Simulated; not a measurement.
# How long does r²SCAN take for IrIn3?

The system is a crystal of composition IrIn3. A relaxation of cell and atoms at the r²SCAN level (16 atoms, 6×4×6 k mesh) finished in 2.7 min, on 8 threads of an Intel Xeon Platinum 8259CL (Cascade Lake). Every run below took under five minutes.

Starting cell: 16 atoms, space group Pnma, edges of 7.524, 8.355 and 5.341 Å, angles of 90°, 20.99 Å³ per atom. Relaxations of cell and atoms, computed with an electronic-structure code. Settings: a 6×4×6 k mesh; no spin polarisation.
- PBE (plane waves to 420 eV with PAW): 4.0 min on 4 threads of an Arm Neoverse V2; relaxed volume 21.56 Å³/atom, no gap
- r²SCAN (plane waves to 500 eV with PAW): 2.7 min on 8 threads of an Intel Xeon Platinum 8259CL (Cascade Lake); relaxed volume 20.91 Å³/atom, no gap

No ratio is drawn from the two times, since the runs differ in hardware and settings.

The r²SCAN run was launched with `dft run input.yaml --threads 8 --pin off --max-ram 20480MiB --backend cpu --events-out ev --progress --plain --runs-dir out`.

Times are wall-clock times, each measured once on a host shared with other jobs, which makes it rough. The times of the program are those of a development build of December 2026. The results hold for the settings shown, and need not be converged.
